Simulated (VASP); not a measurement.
Timings for Lu3Si: PBE, HSE06 and more

The system is a crystal of composition Lu3Si. A run at the HSE06 level (4 atoms, 3×3×3 k mesh) needed 43 min in VASP, with 1 MPI rank on an AMD EPYC (Zen 5).

Cell: 4 atoms, space group Pm-3m, edges of 4.541 Å, angles of 90°, 23.42 Å³ per atom. Single points with fields on a grid, run with VASP 6.6.1. Settings: plane waves to 520 eV with PAW (Lu, Si); no spin polarisation.

Method  k mesh  Gap (eV)  Pressure (GPa)  Wall time  Hardware
PBE     5×5×5   none      −1.1            88 s       1 MPI rank, Intel Xeon 6975P-C (Granite Rapids)
HSE06   3×3×3   none      0.4             43 min     1 MPI rank, AMD EPYC (Zen 5)

No cost ratio is given, since the runs differ in hardware and settings. The time of HSE06 includes a first step with PBE, which took 21 s.

Starting cell: 4 atoms, space group Pm-3m, edges of 5.273 Å, angles of 90°, 36.66 Å³ per atom. Relaxation of cell and atoms, run with VASP 6.6.1. Settings: plane waves to 660 eV with PAW (Lu, Si); a 4×4×4 k mesh; no spin polarisation. r²SCAN took 64 min with 1 MPI rank on an Intel Xeon Platinum 8481C (Sapphire Rapids). Result: relaxed volume 38.23 Å³/atom, no gap.

The time of r²SCAN includes a first relaxation with PBE, which took 23 min. A busy host probably lengthened the run of r²SCAN.

Each step of the HSE06 run was launched with:
    mpirun -np 1 vasp_std > vasp.out

Times are wall-clock times, each measured once on a shared host, where other jobs can slow it. The 3×3×3 mesh is coarse, and a denser one would cost more. Results belong to these settings; their convergence is not shown here.
